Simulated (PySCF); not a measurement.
# The cost of calculations on C6H9NO

C6H9NO (SMILES C=CC(C=C)C(N)=O) has 17 atoms, and is taken here as neutral and with spin multiplicity 1. A TDDFT calculation at the PBE0/def2-SVPD level (235 basis functions) finished in 40 s in PySCF, on 1 thread of an Intel Xeon Platinum 8375C (Ice Lake). Every run below took under a minute.

Neighbour distances include: C–O 1.21 Å, C–N 1.35 Å, C–C 1.32 to 1.53 Å, N–H 1.00 to 1.01 Å. TDDFT calculations with polarisability, computed with PySCF 2.14.0 (with in-house routines). Settings: density fitting. Hardware for each run: 1 thread of an Intel Xeon Platinum 8375C (Ice Lake).

| Method | Basis | Lowest singlet excitation (eV) | HOMO–LUMO gap (eV) | Wall time | Notes |
| --- | --- | --- | --- | --- | --- |
| B97-D | 6-31G (90 functions) | 5.16 | 4.99 | 9.4 s | 6 singlets; Tamm–Dancoff; continuum solvent, dimethylsulfoxide |
| PBE0 | def2-SVPD (235 functions) | 5.59 | 7.06 | 40 s | 6 singlets and 2 triplets |

No cost ratio is given, since the runs differ in settings.

Each time is the wall time of a single run on a shared host, where other jobs can slow it. The results hold for the settings shown, and need not be converged.
